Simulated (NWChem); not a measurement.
# How long does B3LYP take for C3H10AlN?

C3H10AlN (SMILES CC[N](C)[AlH2]) has 15 atoms, and is taken here as neutral and with spin multiplicity 1. A run at the B3LYP/6-31G* level (99 basis functions) needed 21 s in NWChem, on 1 thread of an AMD EPYC 9R45 (Zen 5).

Neighbour distances include: Al–N 1.78 Å, C–N 1.45 Å, C–C 1.51 Å, Al–H 1.58 Å. Single points with forces, computed with NWChem 7.3.0. Each one ran with 1 thread of an AMD EPYC 9R45 (Zen 5).

| Method | Basis | Energy (hartree) | HOMO–LUMO gap (eV) | Dipole (D) | Wall time | Notes |
| --- | --- | --- | --- | --- | --- | --- |
| HF | 3-21G (69 functions) | −413.50638 | – | 1.18 | 4.5 s |  |
| B3LYP | 6-31G* (99 functions) | −417.53388 | 5.33 | 1.41 | 21 s | Cartesian functions |

No cost ratio is given, since the runs differ in settings.

The B3LYP/6-31G* run was launched with `nwchem test.nw > test.out`.

Each time is the wall time of a single run on a shared host, where other jobs can slow it. Results belong to these settings; their convergence is not shown here.
